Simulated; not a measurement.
# Timings for C3H7BeBr: r²SCAN and PBE0

C3H7BeBr (SMILES CC[CH2][Be][Br]) has 12 atoms, and is taken here as neutral and with spin multiplicity 3, which need not be its ground state. A run at the PBE0/def2-TZVPD level (253 basis functions) took 89 s, on 2 threads of an Arm Neoverse V2. Every run below took under five minutes.

Neighbour distances: Be–Br 1.97 Å, C–C 1.53 to 1.54 Å, Be–C 1.68 Å, C–H 1.11 to 1.12 Å. Single point, run with an electronic-structure code. Settings: def2-TZVPD (253 functions); unrestricted. PBE0 took 89 s on 2 threads of an Arm Neoverse V2. Result: energy −2706.85617 hartree.

Another geometry was used too. Neighbour distances: Be–Br 1.95 Å, C–C 1.53 to 1.54 Å, Be–C 1.73 Å, C–H 1.09 to 1.10 Å. Single point, run with an electronic-structure code. Settings: def2-SVP (118 functions); unrestricted; no search from other starts. r²SCAN-D4 took 11 s on 2 threads of an Arm Neoverse V2. Result: energy −2706.77763 hartree.

The PBE0/def2-TZVPD run was launched with `dft run input.yaml --threads 2 --pin off --max-ram 4350MiB --events-out events.jsonl --progress --plain --runs-dir runs`.

Each time is the wall time of a single run on a shared host, where other jobs can slow it. The program was a development build of December 2026, and later builds may differ in speed. Unless noted, its times include a search for a lower state from other starts. Results belong to these settings; their convergence is not shown here.
